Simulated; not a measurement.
The cost of calculations on MgSiNH2Br

MgSiNH2Br (SMILES [Br][Mg-]1[NH+]=[SiH]1) has 6 atoms, and is taken here as neutral and with spin multiplicity 1. A run at the CCSD(T)/def2-TZVP level (160 basis functions) finished in 92 s, on 2 threads of an Intel Xeon at 2.5 GHz (Skylake/Cascade Lake).

Neighbour distances include: Mg–Br 2.35 Å, Mg–Si 2.66 Å, Si–N 1.69 Å, Mg–N 1.96 Å. Single points, run with an electronic-structure code. Each run used 2 threads of an Intel Xeon at 2.5 GHz (Skylake/Cascade Lake).

Method   Basis                       Energy (hartree)  Correlation energy (hartree)  HOMO–LUMO gap (eV)  Dipole (D)  Wall time  Notes
PBE0     def2-TZVPD (190 functions)  −3119.20992       –                             4.86                3.16        13 s       also forces
CCSD(T)  def2-TZVP (160 functions)   −3117.53275       −0.83599                      –                   –           92 s       16 frozen orbitals

No cost ratio is given, since the runs differ in settings.

Another geometry was used too. Neighbour distances include: Mg–Br 2.37 Å, Mg–Si 2.48 Å, Si–N 1.66 Å, Mg–N 2.07 Å. Single point, computed with an electronic-structure code. Settings: def2-SVP (92 functions); no search from other starts. r²SCAN-D4 took 3.6 s on 2 threads of an Intel Xeon at 2.5 GHz (Skylake/Cascade Lake). Result: energy −3119.14915 hartree.

The CCSD(T)/def2-TZVP run was launched with:
    dft run input.yaml --threads 2 --pin off --max-ram 4350MiB --events-out events.jsonl --progress --plain --runs-dir runs

Each time is the wall time of a single run on a host shared with other jobs, which makes it rough. The times of the program are those of a development build of December 2026. Unless noted, its times include a search for a lower state from other starts. The results hold for the settings shown, and need not be converged.
